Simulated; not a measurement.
How long does CCSD(T) take for C2H3ClFNOSi?

C2H3ClFNOSi has 10 atoms, and is taken here with a charge of +1 and with spin multiplicity 2. A run at the CCSD(T)/def2-TZVPP level (281 basis functions) finished in 69 s, on one NVIDIA H100 GPU and 2 threads of an AMD EPYC 7R13 (Zen 3).

Neighbour distances include: Si–Cl 2.04 Å, Si–F 1.59 Å, Si–N 1.69 Å, Si–C 1.83 Å. Single points, computed with an electronic-structure code. Settings: unrestricted. Each one ran with one NVIDIA H100 GPU and 2 threads of an AMD EPYC 7R13 (Zen 3).

Method     Basis                       Energy (hartree)  Correlation energy (hartree)  Wall time  Notes
PBE-D4     def2-TZVPP (281 functions)  −1056.82788       –                             12 s
r²SCAN-D4  def2-TZVPP (281 functions)  −1057.28210       –                             14 s
B3LYP-D4   def2-TZVPP (281 functions)  −1057.52162       –                             27 s
PBE0-D4    def2-TZVPP (281 functions)  −1056.87413       –                             19 s
ωB97M-V    def2-TZVPP (281 functions)  −1057.33325       –                             26 s
B2PLYP     def2-TZVPP (281 functions)  −1057.01096       –                             23 s       15 frozen orbitals
MP2        def2-QZVPP (515 functions)  −1055.99669       −1.31754                      41 s       15 frozen orbitals
CCSD(T)    def2-TZVPP (281 functions)  −1055.97098       −1.32776                      69 s       15 frozen orbitals

No ratio to PBE-D4/def2-TZVPP is drawn for the higher levels, because of different settings or searches for a lower state. ⟨S²⟩ of the unrestricted determinant reaches 0.92, against 0.75 for a pure spin state.

The CCSD(T)/def2-TZVPP run was launched with:
    dft run in.yaml --threads 2 --pin off --events-out ev --progress --plain --max-ram 32768MiB --backend cuda --devices 0, --max-vram 18GiB

Times are wall-clock times, each measured once on a host shared with other jobs, which makes it rough. Other jobs may have used the GPU too. The times of the program are those of a development build of December 2026. Unless noted, its times include a search for a lower state from other starts. Results belong to these settings; their convergence is not shown here.
